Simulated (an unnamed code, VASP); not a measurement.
TaO2: results and run times by method

The system is a crystal of composition TaO2. A run at the HSE06 level (6 atoms, 4×4×6 k mesh) took 9.0 s in the unnamed code, on 8 threads of an Intel Xeon Platinum 8488C (Sapphire Rapids).

Cell: 6 atoms, space group P4_2/mnm, edges of 4.950, 4.950 and 2.850 Å, angles of 90°, 11.64 Å³ per atom. Single points with forces and stress, run with the unnamed code. Settings: no spin polarisation.

Method  Basis                         k mesh  Gap (eV)  Pressure (GPa)  Largest force (eV/Å)  Wall time  Hardware
PBEsol  PAW (an earlier set), 420 eV  4×4×4   none      −0.4            0.605                 1.0 s      3 threads, Intel Xeon at 2.3 GHz
r²SCAN  PAW (an earlier set), 500 eV  8×8×12  none      2.0             0.286                 3.7 s      4 threads, Intel Xeon 6975P-C (Granite Rapids)
HSE06   PAW (an earlier set), 420 eV  4×4×6   none      1.6             0.668                 9.0 s      8 threads, Intel Xeon Platinum 8488C (Sapphire Rapids)

No ratio to PBEsol is drawn for r²SCAN or HSE06, since the runs differ in hardware and settings.

Starting cell: 6 atoms, space group P4_2/mnm, edges of 5.007, 5.007 and 2.876 Å, angles of 90°, 12.02 Å³ per atom. Relaxations of cell and atoms, run with VASP 6.6.1. Settings: an 8×8×12 k mesh; no spin polarisation.

Method  Basis                   Relaxed volume (Å³/atom)  Gap (eV)
PBEsol  PAW (O, Ta_pv), 600 eV  11.67                     none
r²SCAN  PAW (O, Ta_pv), 660 eV  11.75                     none

The HSE06 run was launched with:
    dft run input.yaml --threads 8 --pin off --max-ram 22528MiB --backend cpu --events-out ev --progress --plain --runs-dir out

Each time is the wall time of a single run on a shared host, where other jobs can slow it. The unnamed code was a development build of December 2026, and later builds may differ in speed. The 4×4×4 mesh is coarse, and a denser one would cost more. The results hold for the settings shown, and need not be converged.
